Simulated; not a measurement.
# Timings for C3H5ClFIn: BLYP, CCSD(T) and more

C3H5ClFIn (SMILES C=C[CH2][In]([F])[Cl]) has 11 atoms, and is taken here as neutral and with spin multiplicity 1. A run at the CCSD(T)/def2-TZVPP level (286 basis functions) finished in 10 s, on one NVIDIA H100 GPU and 2 threads of an AMD EPYC 7R13 (Zen 3). Every run below took under a minute.

Neighbour distances include: In–Cl 2.32 Å, In–F 1.95 Å, In–C 2.14 Å, C–C 1.33 to 1.49 Å. Single points, computed with an electronic-structure code. Settings: core potential. Each one ran with one NVIDIA H100 GPU and 2 threads of an AMD EPYC 7R13 (Zen 3).

| Method | Basis | Energy (hartree) | Correlation energy (hartree) | HOMO–LUMO gap (eV) | Dipole (D) | Wall time | Notes |
| --- | --- | --- | --- | --- | --- | --- | --- |
| BLYP-D4 | def2-TZVPP (286 functions) | −867.57783 | – | 4.31 | – | 3.2 s |  |
| revPBE-D4 | def2-TZVPP (286 functions) | −867.59094 | – | 4.50 | – | 3.5 s |  |
| B97M-V | def2-TZVPP (286 functions) | −867.52154 | – | 4.74 | – | 7.5 s |  |
| r²SCAN-D4 | def2-TZVPP (286 functions) | −867.60041 | – | 4.89 | 4.29 | 3.1 s | also forces |
| HSE06-D4 | def2-TZVPP (286 functions) | −867.26389 | – | 5.69 | – | 4.0 s |  |
| PBE0-D4 | def2-TZVPP (286 functions) | −867.28440 | – | 6.46 | – | 4.2 s |  |
| r²SCANh-D4 | def2-TZVPP (286 functions) | −867.57399 | – | 5.63 | – | 3.9 s |  |
| PBE-QIDH | def2-TZVPP (286 functions) | −866.96005 | – | – | – | 4.4 s | 13 frozen orbitals |
| MP2 | def2-QZVPP (530 functions) | −866.33347 | −1.48179 | – | – | 6.0 s | 13 frozen orbitals |
| RPA@PBE | def2-TZVPP (286 functions) | −866.63926 | −1.89289 | – | – | 8.5 s | 13 frozen orbitals |
| CCSD(T) | def2-TZVPP (286 functions) | −866.12562 | −1.29836 | – | – | 10 s | 13 frozen orbitals |

No ratio to BLYP-D4/def2-TZVPP is drawn for the higher levels, because of different settings or a GPU on a shared host.

The CCSD(T)/def2-TZVPP run was launched with `dft run in.yaml --threads 2 --pin off --events-out ev --progress --plain --max-ram 32768MiB --backend cuda --devices 0, --max-vram 18GiB`.

Each time is the wall time of a single run on a host shared with other jobs, which makes it rough. Other jobs may have used the GPU too. The times of the program are those of a development build of December 2026. Unless noted, its times include a search for a lower state from other starts. The results hold for the settings shown, and need not be converged.
